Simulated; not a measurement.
# SrCdSiS4 at 3 levels of theory: results, times and hardware

The system is a crystal of composition SrCdSiS4. A relaxation of cell and atoms at the r²SCAN level (14 atoms, 4×4×4 k mesh) took 65 s, on 8 threads of an Intel Xeon Platinum 8488C (Sapphire Rapids). Every run below took under five minutes.

Starting cell: 14 atoms, space group Ama2, edges of 10.471, 6.065 and 6.065 Å, angles of 116°, 90° and 90°, 24.72 Å³ per atom. Relaxations of cell and atoms, computed with an electronic-structure code. Settings: a 4×4×4 k mesh; no spin polarisation. Each one ran with 8 threads of an Intel Xeon Platinum 8488C (Sapphire Rapids).

| Method | Basis | Relaxed volume (Å³/atom) | Gap (eV) | Wall time |
| --- | --- | --- | --- | --- |
| PBE-D3(BJ) | PAW, 420 eV | 23.36 | 2.75 | 51 s |
| PBEsol | PAW, 420 eV | 23.32 | 2.73 | 51 s |
| r²SCAN | PAW, 500 eV | 24.18 | 3.25 | 65 s |

No ratio to PBE-D3(BJ) is drawn for r²SCAN, since the runs differ in settings.

The r²SCAN run was launched with `dft run input.yaml --threads 8 --pin off --max-ram 22528MiB --backend cpu --events-out ev --progress --plain --runs-dir out`.

Each time is the wall time of a single run on a host shared with other jobs, which makes it rough. The times of the program are those of a development build of December 2026. Gaps are read on the k mesh, which can miss the band edges. Results belong to these settings; their convergence is not shown here.
